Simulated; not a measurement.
# How long does r²SCAN take for Fe8?

The system is a slab of composition Fe8. A run at the r²SCAN+rVV10 level (8 atoms, 10×10×1 k mesh) took 2.1 min, on 8 threads of an Intel Xeon 6975P-C (Granite Rapids).

Starting cell: 8 atoms, edges of 3.811, 3.811 and 31.279 Å, angles of 90°. Relaxation of the atoms, run with an electronic-structure code. Further output: populations. Settings: plane waves to 420 eV with PAW (an earlier set); a 10×10×1 k mesh; spin-polarised. PBE took 12 min on 2 threads of an AMD EPYC 7R13 (Zen 3). Result: no gap, net moment 22.18 μB.

Another structure of this composition: 8 atoms, edges of 3.774, 3.774 and 31.195 Å, angles of 90°. Single point with forces and populations, computed with an electronic-structure code. Settings: plane waves to 500 eV with PAW (an earlier set); a 10×10×1 k mesh; spin-polarised. r²SCAN+rVV10 took 2.1 min on 8 threads of an Intel Xeon 6975P-C (Granite Rapids). Result: no gap, largest force 0.524 eV/Å, net moment 22.80 μB.

The forces show that the atoms are well away from equilibrium.

The r²SCAN+rVV10 run was launched with `dft run input.yaml --threads 8 --pin off --max-ram 24576MiB --backend cpu --events-out ev --progress --plain --runs-dir out`.

Times are wall-clock times, each measured once on a shared host, where other jobs can slow it. The times of the program are those of a development build of December 2026. With spin, its times can include a search for a lower state. Some runs may not have reached the lowest state. Results belong to these settings; their convergence is not shown here.
